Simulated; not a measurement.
# C4H4Mg: results and run times by method

C4H4Mg (SMILES C1=C[CH]2[Mg][CH]12) has 9 atoms, and is taken here as neutral and with spin multiplicity 1. A run at the r²SCAN-D4/def2-SVP level (94 basis functions) finished in 8.8 s, on 1 thread of an Intel Xeon at 2.5 GHz (Skylake/Cascade Lake). Every run below took under ten seconds.

Neighbour distances: Mg–C 2.16 Å, C–C 1.40 to 1.60 Å, C–H 1.08 to 1.09 Å. Single points, run with an electronic-structure code. Each one ran with 1 thread of an Intel Xeon at 2.5 GHz (Skylake/Cascade Lake).
- r²SCAN-D4 (def2-SVP, 94 functions; no search from other starts): 8.8 s; energy −354.45465 hartree
- HF (STO-3G, 33 functions): 1.4 s; energy −348.80414 hartree

No ratio is drawn from the two times, since the runs differ in settings. A busy host probably lengthened the run of r²SCAN-D4/def2-SVP.

The r²SCAN-D4/def2-SVP run was launched with `dft run input.yaml --threads 1 --pin off --max-ram 2610MiB --events-out events.jsonl --progress --plain --runs-dir runs`.

Each time is the wall time of a single run on a host shared with other jobs, which makes it rough. The times of the program are those of a development build of December 2026. Unless noted, its times include a search for a lower state from other starts. Results belong to these settings; their convergence is not shown here.
